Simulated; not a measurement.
# C4H4CoN4O2: results and run times by method

C4H4CoN4O2 has 15 atoms, and is taken here with a charge of −1 and with spin multiplicity 5, which need not be its ground state. A run at the MP2/def2-SVPD level (272 basis functions) took 1.9 min, on 4 threads of an AMD EPYC 7R43 (Zen 3), building on an earlier run. Every run below took under ten minutes.

Neighbour distances: Co–O 2.21 Å, Co–C 2.09 Å, C–N 1.18 Å, O–H 0.99 Å. Single points, run with an electronic-structure code. Settings: unrestricted; no search from other starts; started from an earlier run. Each run used 4 threads of an AMD EPYC 7R43 (Zen 3).
- LDA (def2-TZVPD, 460 functions): 37 s; energy −1900.49262 hartree
- PBE-D4 (def2-TZVPD, 460 functions): 91 s; energy −1906.48344 hartree
- r²SCAN-D4 (def2-TZVPD, 460 functions): 3.1 min; energy −1907.01389 hartree
- HF (STO-3G, 72 functions): 8.5 s; energy −1881.05656 hartree
- PBE0-D4 (def2-TZVPD, 460 functions): 5.8 min; energy −1906.45687 hartree
- MP2 (def2-SVPD, 272 functions; 15 frozen orbitals): 1.9 min; energy −1904.12076 hartree, correlation energy −1.94833 hartree

No ratio to PBE-D4/def2-TZVPD is drawn for r²SCAN-D4/def2-TZVPD, PBE0-D4/def2-TZVPD or MP2/def2-SVPD, because of different settings or a start from an earlier run. ⟨S²⟩ of the unrestricted determinant reaches 6.47, against 6.00 for a pure spin state.

The MP2/def2-SVPD run was launched with `dft run in.yaml --threads 4 --pin off --events-out ev --progress --plain --max-ram 9574MiB`.

Each time is the wall time of a single run on a shared host, where other jobs can slow it. The program was a development build of December 2026, and later builds may differ in speed. Results belong to these settings; their convergence is not shown here.
